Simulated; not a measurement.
# What PBEsol and r²SCAN cost for Ta2O5

The system is a crystal of composition Ta2O5. A relaxation of cell and atoms at the r²SCAN level (14 atoms, 4×4×4 k mesh) needed 7.1 min, on 1 thread of an Arm Neoverse V1.

Starting cell: 14 atoms, space group C2/c, edges of 6.838, 6.838 and 5.528 Å, angles of 103.3°, 103.3° and 41.6°, 11.87 Å³ per atom. Relaxations of cell and atoms, computed with an electronic-structure code. Settings: a 4×4×4 k mesh; no spin polarisation.
- PBEsol (plane waves to 420 eV with PAW): 94 s on 4 threads of an Intel Xeon at 2.5 GHz (Skylake/Cascade Lake); relaxed volume 11.95 Å³/atom, gap 3.18 eV
- r²SCAN (plane waves to 500 eV with PAW): 7.1 min on 1 thread of an Arm Neoverse V1; relaxed volume 11.98 Å³/atom, gap 3.68 eV

No ratio is drawn from the two times, since the runs differ in hardware and settings.

The r²SCAN run was launched with `dft run input.yaml --threads 1 --pin off --max-ram 3072MiB --backend cpu --events-out ev --progress --plain --runs-dir out`.

Each time is the wall time of a single run on a shared host, where other jobs can slow it. The program was a development build of December 2026, and later builds may differ in speed. Gaps are read on the k mesh, which can miss the band edges. The results hold for the settings shown, and need not be converged.
